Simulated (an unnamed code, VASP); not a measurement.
# What r²SCAN cost for CsPdBr3

The system is a crystal of composition CsPdBr3. A relaxation of cell and atoms at the r²SCAN+rVV10 level (10 atoms, 4×4×4 k mesh) took 68 s in the unnamed code, on 4 threads of an Arm Neoverse V1.

Starting cell: 10 atoms, space group Pm-3m, edges of 7.347 Å, angles of 120°, 120° and 90°, 28.05 Å³ per atom. Relaxation of cell and atoms, run with the unnamed code. Settings: plane waves to 500 eV with PAW; a 4×4×4 k mesh; no spin polarisation. r²SCAN+rVV10 took 68 s on 4 threads of an Arm Neoverse V1. Result: relaxed volume 28.67 Å³/atom, no gap.

The cell is the same as at the start above. Single point with forces, stress and fields on a grid, computed with VASP 6.6.1. Settings: plane waves to 500 eV with PAW (Br, Cs_sv, Pd); a 4×4×4 k mesh; no spin polarisation. PBEsol result: no gap, pressure 0.1 GPa.

The r²SCAN+rVV10 run was launched with `dft run input.yaml --threads 4 --pin off --max-ram 4608MiB --backend cpu --events-out ev --progress --plain --runs-dir out`.

Each time is the wall time of a single run on a shared host, where other jobs can slow it. The times of the unnamed code are those of a development build of December 2026. Results belong to these settings; their convergence is not shown here.
